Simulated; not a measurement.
The cost of calculations on CdS

The system is a periodic cell of composition CdS. A run at the HSE06 level (128 atoms, 1×1×1 k mesh) needed 5.4 min, on one NVIDIA GB300 GPU and 8 threads of an Arm Neoverse V2. Every run below took under ten minutes.

Cell: 128 atoms, space group F-43m, edges of 16.474 Å, angles of 60°, 24.70 Å³ per atom. Single points with forces, populations and analysis of states, run with an electronic-structure code. Settings: a 1×1×1 k mesh; no spin polarisation. Each run used one NVIDIA GB300 GPU and 8 threads of an Arm Neoverse V2.

Method  Basis        Gap (eV)  Wall time
r²SCAN  PAW, 500 eV  1.60      22 s
HSE06   PAW, 420 eV  2.19      5.4 min

No ratio is drawn from the two times, since the runs differ in settings.

Each time is the wall time of a single run on a host shared with other jobs, which makes it rough. Other jobs may have used the GPU too. The program was a development build of December 2026, and later builds may differ in speed. Gaps are read on the k mesh, which can miss the band edges. The results hold for the settings shown, and need not be converged.
